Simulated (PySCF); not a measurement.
# What TPSSh and B3LYP cost for C3H3O2Yb

C3H3O2Yb has 9 atoms, and is taken here with a charge of +1 and with spin multiplicity 1. A run at the B3LYP level (116 basis functions) needed 7.8 s in PySCF, on 2 threads of an Intel Xeon Platinum 8488C (Sapphire Rapids), building on an earlier run.

Neighbour distances include: Yb–O 2.21 Å, Yb–C 3.21 Å, C–O 1.27 Å, C–C 1.40 Å. Single points with forces, run with PySCF 2.14.0. Settings: Yb lcecp-0-SVP with ECP60, O def2-SVP, C def2-SVP, H def2-SVP (116 functions); density fitting; 14 f electrons in the core, outside the multiplicity; started from an earlier run. Each run used 2 threads of an Intel Xeon Platinum 8488C (Sapphire Rapids).
- B3LYP: 7.8 s; energy −299.23799 hartree, HOMO–LUMO gap 3.87 eV
- TPSSh: 11 s; energy −299.23640 hartree, HOMO–LUMO gap 3.59 eV

No ratio is drawn from the two times, because of a start from an earlier run.

The B3LYP run was launched with `OMP_NUM_THREADS=2 python run.py`.

Each time is the wall time of a single run on a host shared with other jobs, which makes it rough. The results hold for the settings shown, and need not be converged.
